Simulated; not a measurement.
# How long does CCSD take for MoNH2O2F?

MoNH2O2F has 7 atoms, and is taken here with a charge of +1 and with spin multiplicity 2. A run at the CCSD/def2-SVP level (97 basis functions) took 6.1 min, on 1 thread of an Arm Neoverse V2.

Neighbour distances: Mo–F 1.85 Å, Mo–O 1.67 Å, Mo–N 1.91 Å, N–H 1.01 Å. Single points, run with an electronic-structure code. Settings: def2-SVP (97 functions); unrestricted; core potential. Hardware for each run: 1 thread of an Arm Neoverse V2.
- PBE: 33 s; energy −373.73246 hartree
- SVWN5: 17 s; energy −371.75649 hartree
- HF: 48 s; energy −371.75575 hartree
- MP2 (4 frozen orbitals): 61 s; energy −372.79585 hartree, correlation energy −1.04010 hartree
- CCSD (4 frozen orbitals): 6.1 min; energy −372.84590 hartree, correlation energy −1.09016 hartree

No ratio to PBE is drawn for MP2 or CCSD, because of different settings or searches for a lower state. ⟨S²⟩ of the unrestricted determinant reaches 1.69, against 0.75 for a pure spin state. MP2 gives 95 % of the correlation energy of CCSD. The T1 diagnostic reaches 0.074, so coupled cluster is less dependable here than usual.

The CCSD run was launched with `dft run job.yaml --threads 1 --pin off --max-ram 2610MiB --events-out events.jsonl --progress --plain --runs-dir runs`.

Each time is the wall time of a single run on a host shared with other jobs, which makes it rough. The program was a development build of December 2026, and later builds may differ in speed. Unless noted, its times include a search for a lower state from other starts. The results hold for the settings shown, and need not be converged.
